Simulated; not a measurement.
# SnH3OBr at 8 levels of theory: results, times and hardware

SnH3OBr has 6 atoms, and is taken here with a charge of +1 and with spin multiplicity 2. A run at the MP2/def2-SVPD level (120 basis functions) finished in 81 s, on 1 thread of an Arm Neoverse V1.

Neighbour distances: Sn–Br 2.48 Å, Sn–O 1.95 Å, Sn–H 1.69 to 1.70 Å, O–H 0.96 Å. Single points, run with an electronic-structure code. Settings: def2-SVPD (120 functions); unrestricted; core potential. Each run used 1 thread of an Arm Neoverse V1.

| Method | Energy (hartree) | Correlation energy (hartree) | Wall time | Notes |
| --- | --- | --- | --- | --- |
| PBE | −2864.31783 | – | 38 s |  |
| revPBE | −2864.59272 | – | 52 s |  |
| r²SCAN | −2864.81687 | – | 1.7 min |  |
| HF | −2861.68688 | – | 65 s |  |
| B3LYP | −2864.87783 | – | 69 s |  |
| BHLYP | −2864.64674 | – | 78 s |  |
| PBE0 | −2864.40001 | – | 65 s |  |
| MP2 | −2862.21982 | −0.53294 | 81 s | 14 frozen orbitals |

No ratio to PBE is drawn for the higher levels, because of searches for a lower state.

The MP2 run was launched with `dft run run.yaml --threads 1 --pin off --max-ram 2610MiB --events-out events.jsonl --progress --plain --runs-dir runs`.

Times are wall-clock times, each measured once on a host shared with other jobs, which makes it rough. The program was a development build of December 2026, and later builds may differ in speed. Unless noted, its times include a search for a lower state from other starts. Results belong to these settings; their convergence is not shown here.
